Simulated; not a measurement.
# How long does CCSD(T) take for W2H4?

W2H4 has 6 atoms, and is taken here with a charge of −1 and with spin multiplicity 2. A run at the CCSD(T)/def2-TZVPD level (122 basis functions) needed 71 s, on 4 threads of an Arm Neoverse V2, building on an earlier run. Every run below took under five minutes.

Neighbour distances: W–W 2.22 Å, W–H 1.74 to 1.82 Å. Single points, computed with an electronic-structure code. Settings: unrestricted; no search from other starts; core potential. Each one ran with 4 threads of an Arm Neoverse V2.

| Method | Basis | Energy (hartree) | Correlation energy (hartree) | Wall time | Notes |
| --- | --- | --- | --- | --- | --- |
| BLYP-D4 | def2-TZVPD (122 functions) | −136.48367 | – | 2.5 s | started from an earlier run |
| PBE-D4 | def2-TZVPD (122 functions) | −136.58060 | – | 2.0 s | started from an earlier run |
| B97M-V | def2-TZVPD (122 functions) | −136.47448 | – | 9.0 s | started from an earlier run |
| r²SCAN-D4 | def2-TZVPD (122 functions) | −136.55909 | – | 5.5 s | started from an earlier run; also forces |
| LC-ωPBE | def2-TZVPD (122 functions) | −136.47546 | – | 4.1 s | started from an earlier run |
| PBE0-D3(BJ) | def2-mTZVP (84 functions) | −136.40709 | – | 1.5 s | scalar-relativistic; also forces |
| ωB97M-V | def2-TZVPD (122 functions) | −136.24939 | – | 12 s | started from an earlier run |
| PBE-QIDH | def2-TZVPD (122 functions) | −136.17713 | – | 3.0 s | no frozen orbitals; started from an earlier run |
| RPA@PBE | def2-TZVPD (122 functions) | −136.07258 | −1.21615 | 3.6 s | no frozen orbitals; started from an earlier run |
| CCSD(T) | def2-TZVPD (122 functions) | −135.77954 | −0.79961 | 71 s | no frozen orbitals; started from an earlier run |

No ratio to PBE-D4/def2-TZVPD is drawn for the higher levels, because of different settings or a start from an earlier run. The highest filled level lies above zero in at least one run, where the extra charge is then held only by the finite basis. ⟨S²⟩ of the unrestricted determinant reaches 3.14, against 0.75 for a pure spin state. The T1 diagnostic reaches 0.079, so coupled cluster is less dependable here than usual.

The CCSD(T)/def2-TZVPD run was launched with `dft run in.yaml --threads 4 --pin off --events-out ev --progress --plain --max-ram 3916MiB`.

Each time is the wall time of a single run on a host shared with other jobs, which makes it rough. The program was a development build of December 2026, and later builds may differ in speed. The results hold for the settings shown, and need not be converged.
